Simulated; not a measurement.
C2H7LiO2Si: results and run times by method

C2H7LiO2Si (SMILES [Li][O][SiH](O)CC) has 13 atoms, and is taken here as neutral and with spin multiplicity 1. A run at the CCSD(T)/def2-SVP level (118 basis functions) needed 50 s, on 2 threads of an AMD EPYC (Zen 3).

Neighbour distances include: Si–O 1.64 to 1.70 Å, Si–C 1.90 Å, C–C 1.54 Å, Li–O 1.61 Å. Single points, run with an electronic-structure code. Each one ran with 2 threads of an AMD EPYC (Zen 3).

Method   Basis                       Energy (hartree)  Correlation energy (hartree)  Wall time  Notes
MP2      def2-TZVPP (283 functions)  −527.18683        −1.00223                      34 s       9 frozen orbitals
CCSD(T)  def2-SVP (118 functions)    −526.63102        −0.83810                      50 s       9 frozen orbitals

No ratio is drawn from the two times, since the runs differ in settings.

Another geometry was used too. Neighbour distances include: Si–O 1.59 to 1.64 Å, Si–C 1.90 Å, C–C 1.52 Å, Li–O 1.60 Å. Single point, run with an electronic-structure code. Settings: def2-SVP (118 functions); no search from other starts. r²SCAN-D4 took 7.8 s on 2 threads of an AMD EPYC (Zen 3). Result: energy −527.60262 hartree.

The CCSD(T)/def2-SVP run was launched with:
    dft run input.yaml --threads 2 --pin off --max-ram 4350MiB --events-out events.jsonl --progress --plain --runs-dir runs

Times are wall-clock times, each measured once on a shared host, where other jobs can slow it. The times of the program are those of a development build of December 2026. Unless noted, its times include a search for a lower state from other starts. The results hold for the settings shown, and need not be converged.
